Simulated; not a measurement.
# How long does CCSD(T) take for GeO2?

GeO2 has 3 atoms, and is taken here with a charge of −1 and with spin multiplicity 2. A run at the CCSD(T)/def2-TZVPPD level (134 basis functions) took 19 s, on 4 threads of an Arm Neoverse V2, building on an earlier run. Every run below took under a minute.

Neighbour distances: Ge–O 1.90 Å, O–O 1.53 Å. Single points, computed with an electronic-structure code. Settings: unrestricted; no search from other starts; started from an earlier run. Hardware for each run: 4 threads of an Arm Neoverse V2.
- PBE-D4 (def2-TZVPD, 134 functions; also forces): 1.5 s; energy −2227.00969 hartree
- r²SCAN-D4 (def2-TZVPD, 134 functions): 3.1 s; energy −2227.38052 hartree
- B3LYP-D4 (def2-TZVPD, 134 functions): 2.2 s; energy −2227.50868 hartree
- PBE0-D4 (def2-TZVPD, 134 functions): 1.9 s; energy −2227.03578 hartree
- PBE-QIDH (def2-TZVPD, 134 functions; 11 frozen orbitals): 3.5 s; energy −2226.67625 hartree
- CCSD(T) (def2-TZVPPD, 134 functions; 11 frozen orbitals): 19 s; energy −2225.80792 hartree, correlation energy −0.74992 hartree

No ratio to PBE-D4/def2-TZVPD is drawn for the higher levels, since the runs differ in settings. The highest filled level lies above zero in at least one run, where the extra charge is then held only by the finite basis.

The CCSD(T)/def2-TZVPPD run was launched with `dft run in.yaml --threads 4 --pin off --events-out ev --progress --plain --max-ram 3916MiB`.

Times are wall-clock times, each measured once on a host shared with other jobs, which makes it rough. The times of the program are those of a development build of December 2026. Results belong to these settings; their convergence is not shown here.
